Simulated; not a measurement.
# What PBE and PBE0 cost for P3Se7

P3Se7 has 10 atoms, and is taken here as neutral and with spin multiplicity 2. A run at the PBE0-D4/def2-SVP level (278 basis functions) took 51 s, on 6 threads of an Intel Xeon at 2.5 GHz, building on an earlier run. Every run below took under a minute.

Neighbour distances: Se–Se 2.23 to 2.52 Å, P–Se 2.18 to 2.42 Å, P–P 2.22 to 2.29 Å. Single points, run with an electronic-structure code. Settings: def2-SVP (278 functions); unrestricted; no search from other starts; started from an earlier run. Each one ran with 6 threads of an Intel Xeon at 2.5 GHz.
- PBE-D4 (also forces): 18 s; energy −17829.82912 hartree, dipole 1.33 D
- r²SCAN-D4: 51 s; energy −17832.65298 hartree
- PBE0-D4: 51 s; energy −17830.40451 hartree

No ratio to PBE-D4 is drawn for r²SCAN-D4 or PBE0-D4, since the runs differ in settings.

The PBE0-D4 run was launched with `dft run in.yaml --threads 6 --pin off --events-out ev --progress --plain --max-ram 7833MiB`.

Times are wall-clock times, each measured once on a shared host, where other jobs can slow it. The program was a development build of December 2026, and later builds may differ in speed. The results hold for the settings shown, and need not be converged.
